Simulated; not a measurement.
# Sn2H3Cl2F at 4 levels of theory: results, times and hardware

Sn2H3Cl2F has 8 atoms, and is taken here as neutral and with spin multiplicity 1. A run at the CCSD(T)/def2-SVP level (117 basis functions) needed 32 s, on 2 threads of an Arm Neoverse V2.

Neighbour distances include: Sn–Sn 3.15 Å, Sn–Cl 2.45 to 2.85 Å, Sn–F 2.01 Å, Sn–H 1.77 Å. Single points, run with an electronic-structure code. Settings: core potential. Each run used 2 threads of an Arm Neoverse V2.

| Method | Basis | Energy (hartree) | Correlation energy (hartree) | HOMO–LUMO gap (eV) | Dipole (D) | Wall time | Notes |
| --- | --- | --- | --- | --- | --- | --- | --- |
| PBE0 | def2-SVPD (165 functions) | −1449.99145 | – | 4.26 | 3.25 | 9.9 s | also forces |
| MP2 | def2-TZVPP (257 functions) | −1448.32185 | −1.28362 | – | – | 13 s | 19 frozen orbitals |
| CCSD(T) | def2-SVP (117 functions) | −1447.31380 | −0.73782 | – | – | 32 s | 19 frozen orbitals |

No ratio to PBE0/def2-SVPD is drawn for MP2/def2-TZVPP or CCSD(T)/def2-SVP, since the runs differ in settings.

Another geometry was used too. Neighbour distances include: Sn–Sn 3.37 Å, Sn–Cl 2.37 to 2.64 Å, Sn–F 2.08 Å, Sn–H 1.79 Å. Single point, computed with an electronic-structure code. Settings: def2-SVP (117 functions); no search from other starts; core potential. r²SCAN-D4 took 2.8 s on 2 threads of an Arm Neoverse V2. Result: energy −1450.39892 hartree, HOMO–LUMO gap 3.28 eV.

The CCSD(T)/def2-SVP run was launched with `dft run input.yaml --threads 2 --pin off --max-ram 4350MiB --events-out events.jsonl --progress --plain --runs-dir runs`.

Each time is the wall time of a single run on a shared host, where other jobs can slow it. The program was a development build of December 2026, and later builds may differ in speed. Unless noted, its times include a search for a lower state from other starts. The results hold for the settings shown, and need not be converged.
